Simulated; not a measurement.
# CHNSi: results and run times by method

CHNSi (SMILES N#C[SiH]) has 4 atoms, and is taken here as neutral and with spin multiplicity 3, which need not be its ground state. A run at the PBE0/def2-TZVPD level (126 basis functions) finished in 3.9 s, on 1 thread of an Arm Neoverse V1. Every run below took under ten seconds.

Neighbour distances: Si–C 1.80 Å, C–N 1.16 Å, Si–H 1.45 Å. Single points, run with an electronic-structure code. Settings: unrestricted. Each one ran with 1 thread of an Arm Neoverse V1.
- r²SCAN-D4 (def2-SVP, 51 functions; no search from other starts): 1.8 s; energy −382.59472 hartree
- HF (STO-3G, 20 functions): 0.10 s; energy −377.22850 hartree

No ratio is drawn from the two times, since the runs differ in settings. ⟨S²⟩ of the unrestricted determinant reaches 2.25, against 2.00 for a pure spin state.

Another geometry was used too. Neighbour distances: Si–C 1.87 Å, C–N 1.16 Å, Si–H 1.52 Å. Single point, computed with an electronic-structure code. Settings: def2-TZVPD (126 functions); unrestricted. PBE0 took 3.9 s on 1 thread of an Arm Neoverse V1. Result: energy −382.63221 hartree.

The PBE0/def2-TZVPD run was launched with `dft run input.yaml --threads 1 --pin off --max-ram 2610MiB --events-out events.jsonl --progress --plain --runs-dir runs`.

Times are wall-clock times, each measured once on a host shared with other jobs, which makes it rough. The program was a development build of December 2026, and later builds may differ in speed. Unless noted, its times include a search for a lower state from other starts. Results belong to these settings; their convergence is not shown here.
